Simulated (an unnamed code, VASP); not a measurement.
Mg2Sc at 2 levels of theory: results, times and hardware

The system is a crystal of composition Mg2Sc. A run at the r²SCAN level (6 atoms, 12×12×8 k mesh) needed 60 min in VASP, with 1 MPI rank on an Intel Xeon.

Starting cell: 6 atoms, space group Cmcm, edges of 8.398, 8.398 and 5.162 Å, angles of 90°, 90° and 157.5°, 23.17 Å³ per atom. Relaxation of cell and atoms, run with the unnamed code. Settings: plane waves to 420 eV with PAW; a 12×12×8 k mesh; no spin polarisation. PBE result: relaxed volume 23.38 Å³/atom, no gap.

Another cell: 6 atoms, space group Cmcm, edges of 8.363, 8.363 and 5.171 Å, angles of 90°, 90° and 157.3°, 23.21 Å³ per atom. Single point with forces and stress, computed with VASP 6.6.1. Settings: plane waves to 520 eV with PAW (Mg, Sc_sv); a 12×12×8 k mesh; no spin polarisation. r²SCAN took 60 min with 1 MPI rank on an Intel Xeon. Result: no gap, pressure −0.1 GPa, largest force 0.010 eV/Å.

The time of r²SCAN includes a first step with PBE, which took 17 min.

Each step of the r²SCAN run was launched with:
    mpirun -np 1 vasp_std > vasp.out

Each time is the wall time of a single run on a shared host, where other jobs can slow it. The results hold for the settings shown, and need not be converged.
